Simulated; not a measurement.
The cost of calculations on BSiH3F2

BSiH3F2 has 7 atoms, and is taken here as neutral and with spin multiplicity 1. A run at the CCSD(T)/def2-TZVPP level (177 basis functions) finished in 16 s, on 2 threads of an AMD EPYC 9R45 (Zen 5). Every run below took under a minute.

Neighbour distances include: Si–F 1.62 Å, B–Si 1.86 Å, Si–H 1.48 Å, F–H 0.93 Å. No bond of normal length joins BSiH2F and HF, which come within 1.81 Å. Single points, computed with an electronic-structure code. Settings: def2-TZVPP (177 functions). Each run used 2 threads of an AMD EPYC 9R45 (Zen 5).

Method     Energy (hartree)  Correlation energy (hartree)  HOMO–LUMO gap (eV)  Wall time  Notes
PBE-D4     −515.49186        –                             –                   0.65 s
r²SCAN-D4  −515.74331        –                             –                   1.2 s
B3LYP-D4   −515.91135        –                             –                   0.80 s
PBE0-D4    −515.52175        –                             2.75                0.80 s
ωB97M-V    −515.78314        –                             –                   2.7 s
CCSD(T)    −515.06420        −0.78099                      –                   16 s       8 frozen orbitals

At the same numerical settings on the same kind of machine, ωB97M-V took about 2.2 times as long as r²SCAN-D4, and CCSD(T) about 12 times. No ratio to r²SCAN-D4 is drawn for B3LYP-D4 or PBE0-D4, because of a very short run.

The CCSD(T) run was launched with:
    dft run in.yaml --threads 2 --pin off --events-out ev --progress --plain --max-ram 4352MiB

Each time is the wall time of a single run on a host shared with other jobs, which makes it rough. The program was a development build of December 2026, and later builds may differ in speed. Unless noted, its times include a search for a lower state from other starts. Results belong to these settings; their convergence is not shown here.
